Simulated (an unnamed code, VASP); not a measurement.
# Timings for Si3Te: PBE and r²SCAN

The system is a crystal of composition Si3Te. A relaxation of cell and atoms at the r²SCAN level (4 atoms, 4×4×4 k mesh) took 3.1 min in VASP, with 1 MPI rank on an Intel Xeon (Emerald Rapids).

Starting cell: 4 atoms, space group Pm-3m, edges of 4.293 Å, angles of 90°, 19.79 Å³ per atom. Relaxation of cell and atoms, run with VASP 6.6.1. Settings: plane waves to 550 eV with PAW (Si, Te); a 4×4×4 k mesh; no spin polarisation. r²SCAN took 3.1 min with 1 MPI rank on an Intel Xeon (Emerald Rapids). Result: relaxed volume 19.07 Å³/atom, no gap.

The time of r²SCAN includes a first relaxation with PBE, which took 29 s.

Starting cell: 4 atoms, space group Pm-3m, edges of 4.394 Å, angles of 90°, 21.20 Å³ per atom. Relaxation of cell and atoms, computed with the unnamed code. Settings: plane waves to 420 eV with PAW; a 4×4×4 k mesh; no spin polarisation; PBE. Result: relaxed volume 19.11 Å³/atom, no gap.

Each step of the r²SCAN run was launched with `mpirun -np 1 vasp_std > vasp.out`.

Each time is the wall time of a single run on a shared host, where other jobs can slow it. The unnamed code was a development build of December 2026. The results hold for the settings shown, and need not be converged.
